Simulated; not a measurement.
Timings for MgAlPNH2: HF and r²SCAN

MgAlPNH2 has 6 atoms, and is taken here with a charge of +1 and with spin multiplicity 1. A run at the r²SCAN-D4/def2-SVP level (78 basis functions) finished in 9.3 s, on 1 thread of an AMD EPYC (Zen 3). Every run below took under ten seconds.

Neighbour distances include: Mg–P 3.03 Å, Mg–Al 2.54 Å, P–N 1.57 Å, Al–N 1.79 Å. Single points, run with an electronic-structure code. Hardware for each run: 1 thread of an AMD EPYC (Zen 3).

Method     Basis                    Energy (hartree)  Wall time  Notes
r²SCAN-D4  def2-SVP (78 functions)  −839.12431        9.3 s      no search from other starts
HF         STO-3G (34 functions)    −827.76625        1.0 s

No ratio is drawn from the two times, since the runs differ in settings.

The r²SCAN-D4/def2-SVP run was launched with:
    dft run input.yaml --threads 1 --pin off --max-ram 2610MiB --events-out events.jsonl --progress --plain --runs-dir runs

Times are wall-clock times, each measured once on a shared host, where other jobs can slow it. The times of the program are those of a development build of December 2026. Unless noted, its times include a search for a lower state from other starts. The results hold for the settings shown, and need not be converged.
